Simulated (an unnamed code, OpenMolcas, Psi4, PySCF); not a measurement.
# The cost of calculations on HO2

HO2 (SMILES [O-]O) has 3 atoms, and is taken here with a charge of −1 and with spin multiplicity 1.

Neighbour distances: O–O 1.46 Å, O–H 0.96 Å. Single points, run with the unnamed code.

| Method | Basis | Energy (hartree) | Correlation energy (hartree) | Wall time | Hardware | Notes |
| --- | --- | --- | --- | --- | --- | --- |
| PBE | pcseg-1 (33 functions) | −150.72873 | – | 0.47 s | 1 thread, Intel Xeon at 2.7 GHz |  |
| SVWN5 | pcseg-1 (33 functions) | −149.80734 | – | 0.20 s | 1 thread, Intel Xeon at 2.7 GHz |  |
| r²SCAN | STO-3G (11 functions) | −148.54816 | – | 1.1 s | 1 thread, Arm Neoverse V1 |  |
| HF | pcseg-1 (33 functions) | −150.10361 | – | 0.21 s | 1 thread, Intel Xeon at 2.7 GHz |  |
| B3LYP | pcseg-1 (33 functions) | −150.88503 | – | 0.45 s | 1 thread, Intel Xeon at 2.7 GHz |  |
| LC-ωPBE | pcseg-1 (33 functions) | −150.79589 | – | 0.60 s | 1 thread, Intel Xeon at 2.7 GHz |  |
| ωB97M-V | pcseg-1 (33 functions) | −150.83368 | – | 0.95 s | 1 thread, Intel Xeon at 2.7 GHz |  |
| B2PLYP | pcseg-1 (33 functions) | −150.74850 | – | 0.86 s | 1 thread, Intel Xeon at 2.7 GHz | 2 frozen orbitals |
| MP2 | pcseg-1 (33 functions) | −150.48397 | −0.38036 | 0.21 s | 1 thread, Intel Xeon at 2.7 GHz | 2 frozen orbitals |
| RPA@PBE | pcseg-1 (33 functions) | −150.64729 | −0.55680 | 0.89 s | 1 thread, Intel Xeon at 2.7 GHz | 2 frozen orbitals |
| CCSD(T) | pcseg-1 (33 functions) | −150.50078 | −0.39717 | 0.66 s | 1 thread, Intel Xeon at 2.7 GHz | 2 frozen orbitals |
| CCSDT | STO-3G (11 functions) | −148.00149 | −0.06912 | 0.12 s | 1 thread, Arm Neoverse V1 | 2 frozen orbitals |
| CCSDT(Q) | STO-3G (11 functions) | −148.00152 | −0.06915 | 0.14 s | 1 thread, Arm Neoverse V1 | 2 frozen orbitals |
| CCSDTQ | STO-3G (11 functions) | −148.00154 | −0.06916 | 1.8 s | 1 thread, Arm Neoverse V1 | 2 frozen orbitals |
| full CI | STO-3G (11 functions) | −148.00154 | – | 0.08 s | 1 thread, Arm Neoverse V1 | 2 frozen orbitals |

No ratio to PBE/pcseg-1 is drawn for the higher levels, because of different hardware or settings or a very short run. MP2/pcseg-1 gives 96 % of the correlation energy of CCSD(T)/pcseg-1.

Another geometry was used too. Neighbour distances: O–O 1.31 Å, O–H 0.97 Å. Single points, computed with Psi4 1.11. Settings: def2-TZVPPD (97 functions). Hardware for each run: 1 thread of an Intel Xeon at 2.5 GHz (Skylake/Cascade Lake).

| Method | Energy (hartree) | Correlation energy (hartree) | HOMO–LUMO gap (eV) | Notes |
| --- | --- | --- | --- | --- |
| BLYP | −150.98152 | – | 0.70 | also forces |
| r²SCAN | −150.91332 | – | 1.35 | also forces |
| HF | −150.21124 | – | 8.03 | also forces |
| CAM-B3LYP | −150.94903 | – | 4.71 | also forces |
| DSD-PBEP86 | −150.77096 | – | – | 2 frozen orbitals; density fitting for correlation |
| MP2 | −150.71353 | −0.50229 | – | 2 frozen orbitals |
| MP3 | −150.70906 | −0.49782 | – | 2 frozen orbitals |
| CCSD(T) | −150.73491 | −0.52367 | – | 2 frozen orbitals |

The highest filled level lies above zero in at least one run, where the extra charge is then held only by the finite basis. MP2 gives 96 % of the correlation energy of CCSD(T).

Another geometry was used too. Neighbour distances: O–O 1.48 Å, O–H 0.96 Å. Single points, run with PySCF 2.14.0 (with in-house routines).

| Method | Basis | Energy (hartree) | Correlation energy (hartree) | HOMO–LUMO gap (eV) | Notes |
| --- | --- | --- | --- | --- | --- |
| PBE-D3(BJ) | ma-def2-TZVP (76 functions) | −150.86119 | – | 1.80 | density fitting |
| r²SCAN-D3(BJ) | ma-def2-TZVP (76 functions) | −150.93021 | – | 2.68 | density fitting |
| HF | jun-cc-pV(T+d)Z (92 functions) | −150.21877 | – | 10.09 | density fitting |
| HSE06 | ma-def2-TZVP (76 functions) | −150.85753 | – | 3.35 | density fitting |
| MP2 | jun-cc-pV(T+d)Z (92 functions) | −150.73077 | −0.51193 | – | 2 frozen orbitals |
| CCSD(T) | jun-cc-pV(T+d)Z (92 functions) | −150.75440 | −0.53556 | – | 2 frozen orbitals |

No ratio to PBE-D3(BJ)/ma-def2-TZVP is drawn for the higher levels, because of different hardware or settings or a very short run. The highest filled level lies above zero in at least one run, where the extra charge is then held only by the finite basis. MP2/jun-cc-pV(T+d)Z gives 96 % of the correlation energy of CCSD(T)/jun-cc-pV(T+d)Z.

Neighbour distances: O–O 1.31 Å, O–H 0.97 Å. Single points, run with OpenMolcas 26.06. Settings: def2-TZVPPD (97 functions). Each one ran with 1 thread of an Arm Neoverse V2.

| Method | Energy (hartree) | Correlation energy (hartree) | HOMO–LUMO gap (eV) | Notes |
| --- | --- | --- | --- | --- |
| PBE | −150.84424 | – | 0.70 |  |
| r²SCAN | −150.91332 | – | 1.35 |  |
| HF | −150.21124 | – | 8.03 |  |
| PBE0 | −150.83009 | – | 2.67 |  |
| B2PLYP | −150.89564 | – | – | 2 frozen orbitals |
| MP2 | −150.71353 | −0.50229 | – | 2 frozen orbitals |
| CCSD(T) | −150.73491 | −0.52367 | – | 2 frozen orbitals; Cholesky decomposition |

The highest filled level lies above zero in at least one run, where the extra charge is then held only by the finite basis.

The CCSD(T)/def2-TZVPPD (Psi4) run was launched with `psi4 input.in input.out -n 1`.

Times are wall-clock times, each measured once on a shared host, where other jobs can slow it. The times of the unnamed code are those of a development build of December 2026. Unless noted, its times include a search for a lower state from other starts. Results belong to these settings; their convergence is not shown here.
